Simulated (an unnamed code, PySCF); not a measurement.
# How long does PBE0 take for C3H13NSi2?

C3H13NSi2 has 19 atoms, and is taken here as neutral and with spin multiplicity 1. An NMR calculation at the PBE0/pcSseg-1 level (181 basis functions) finished in PySCF, on 1 thread of an AMD EPYC.

Neighbour distances include: Si–N 1.73 to 1.76 Å, Si–C 1.88 Å, Si–H 1.49 to 1.50 Å, N–H 1.02 Å. Single points, computed with the unnamed code. Settings: def2-TZVPP. Each run used 8 threads of an Intel Xeon 6975P-C (Granite Rapids).

| Method | Energy (hartree) | Dipole (D) | Wall time | Notes |
| --- | --- | --- | --- | --- |
| PBE-D4 | −755.51772 | 1.16 | 2.0 s | also forces |
| r²SCAN-D4 | −755.90213 | 1.17 | 3.0 s | also forces |
| B3LYP-D4 | −756.14084 | 1.10 | 3.9 s | also forces |
| PBE0-D4 | −755.60873 | 1.13 | 4.0 s | also forces |
| ωB97M-V | −755.91081 | 1.12 | 7.1 s | also forces |
| B2PLYP | −755.65133 | – | 4.5 s |  |
| MP2 | −754.67499 | – | 3.9 s |  |
| CCSD(T) | −754.79273 | – | 5.1 min |  |

On like hardware and at like settings, r²SCAN-D4 took about 1.5 times as long as PBE-D4, and ωB97M-V about 3.5 times. No ratio to PBE-D4 is drawn for B2PLYP, MP2 or CCSD(T), since the runs differ in settings.

Neighbour distances include: Si–N 1.73 to 1.76 Å, Si–C 1.88 Å, Si–H 1.49 to 1.50 Å, N–H 1.02 Å. NMR calculations, computed with PySCF 2.14.0 (with in-house routines). Settings: pcSseg-1 (181 functions); density fitting. Each run used 1 thread of an AMD EPYC.

| Method | Mean C shielding (ppm) | Mean H shielding (ppm) | HOMO–LUMO gap (eV) | Notes |
| --- | --- | --- | --- | --- |
| KT2 | 181.7 | 30.05 | 5.38 |  |
| PBE0 | 183.0 | 30.18 | 7.65 | also field gradients and fields on a grid |

The CCSD(T)/def2-TZVPP run was launched with `dft run input.yaml --threads 8 --pin off --max-ram 18432MiB --backend cpu --events-out ev --progress --plain --runs-dir out`.

Times are wall-clock times, each measured once on a host shared with other jobs, which makes it rough. The unnamed code was a development build of December 2026, and later builds may differ in speed. Unless noted, its times include a search for a lower state from other starts. The results hold for the settings shown, and need not be converged.
